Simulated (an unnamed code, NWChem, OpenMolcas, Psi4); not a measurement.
# How long does CCSD(T) take for C4H10O?

C4H10O (SMILES CCCOC) has 15 atoms, and is taken here as neutral and with spin multiplicity 3, which need not be its ground state. A run at the CCSD(T)/def2-SVP level (120 basis functions) finished in 11 min in the unnamed code, on 1 thread of an Arm Neoverse V2.

Neighbour distances: C–O 1.40 to 1.41 Å, C–C 1.51 to 1.52 Å, C–H 1.09 to 1.10 Å. Single points, run with the unnamed code. Settings: unrestricted. Hardware for each run: 1 thread of an Arm Neoverse V2.

| Method | Basis | Energy (hartree) | Correlation energy (hartree) | Wall time | Notes |
| --- | --- | --- | --- | --- | --- |
| PBE | def2-SVP (120 functions) | −232.90862 | – | 32 s |  |
| revPBE | def2-SVP (120 functions) | −233.14057 | – | 33 s |  |
| r²SCAN | def2-SVP (120 functions) | −233.06376 | – | 58 s |  |
| HF | def2-SVP (120 functions) | −231.67612 | – | 19 s |  |
| B3LYP | 6-31G* (95 functions) | −233.36439 | – | 30 s |  |
| MP2 | def2-SVP (120 functions) | −232.41961 | −0.74348 | 18 s | 5 frozen orbitals |
| CCSD(T) | def2-SVP (120 functions) | −232.52266 | −0.84653 | 11 min | 5 frozen orbitals |

No ratio to PBE/def2-SVP is drawn for the higher levels, because of different settings or searches for a lower state. MP2/def2-SVP gives 88 % of the correlation energy of CCSD(T)/def2-SVP.

The geometry is the same as above. Single points, computed with Psi4 1.11. Settings: def2-SVP (120 functions); unrestricted.

| Method | Energy (hartree) | Correlation energy (hartree) | Dipole (D) | Hardware | Notes |
| --- | --- | --- | --- | --- | --- |
| PBE | −232.90862 | – | 0.81 | 1 thread, Intel Xeon Platinum 8375C (Ice Lake) |  |
| r²SCAN | −233.06377 | – | 1.14 | 1 thread, Intel Xeon 6975P-C (Granite Rapids) |  |
| HF | −231.67612 | – | 2.02 | 1 thread, Intel Xeon Platinum 8488C (Sapphire Rapids) | also forces |
| PBE0 | −232.92744 | – | 0.87 | 1 thread, Intel Xeon 6975P-C (Granite Rapids) |  |
| B2PLYP | −232.92844 | – | – | 1 thread, AMD EPYC 9R45 (Zen 5) | 5 frozen orbitals; density fitting for correlation |
| MP2 | −232.41961 | −0.74348 | – | 1 thread, Intel Xeon Platinum 8488C (Sapphire Rapids) | 5 frozen orbitals |

No ratio to PBE is drawn for the higher levels, since the runs differ in hardware and settings.

The geometry is the same as above. Single points, run with OpenMolcas 26.06. Settings: def2-SVP (120 functions); unrestricted. Hardware for each run: 1 thread of an Intel Xeon Platinum 8488C (Sapphire Rapids).

| Method | Energy (hartree) | Dipole (D) |
| --- | --- | --- |
| PBE | −232.90862 | 0.81 |
| r²SCAN | −233.06376 | 1.14 |
| HF | −231.67612 | 2.02 |
| B3LYP | −233.21003 | 0.88 |

The geometry is the same as above. Single points, run with NWChem 7.3.0. Settings: def2-SVP (120 functions); unrestricted.

| Method | Energy (hartree) | Correlation energy (hartree) | Dipole (D) | Hardware | Notes |
| --- | --- | --- | --- | --- | --- |
| r²SCAN | −233.06371 | – | 1.14 | 1 thread, Intel Xeon Platinum 8488C (Sapphire Rapids) |  |
| HF | −231.67612 | – | 2.02 | 1 thread, Intel Xeon 6975P-C (Granite Rapids) |  |
| PBE0 | −232.92744 | – | – | 1 thread, Intel Xeon Platinum 8488C (Sapphire Rapids) |  |
| B2PLYP | −232.92852 | – | – | 1 thread, Intel Xeon 6975P-C (Granite Rapids) | 5 frozen orbitals |
| MP2 | −232.41961 | −0.74348 | – | 1 thread, Intel Xeon 6975P-C (Granite Rapids) | 5 frozen orbitals |

The CCSD(T)/def2-SVP run was launched with `dft run input.yaml --threads 1 --pin off --max-ram 3480MiB --events-out events.jsonl --progress --plain --runs-dir runs`.

Each time is the wall time of a single run on a shared host, where other jobs can slow it. The times of the unnamed code are those of a development build of December 2026. Unless noted, its times include a search for a lower state from other starts. Results belong to these settings; their convergence is not shown here.
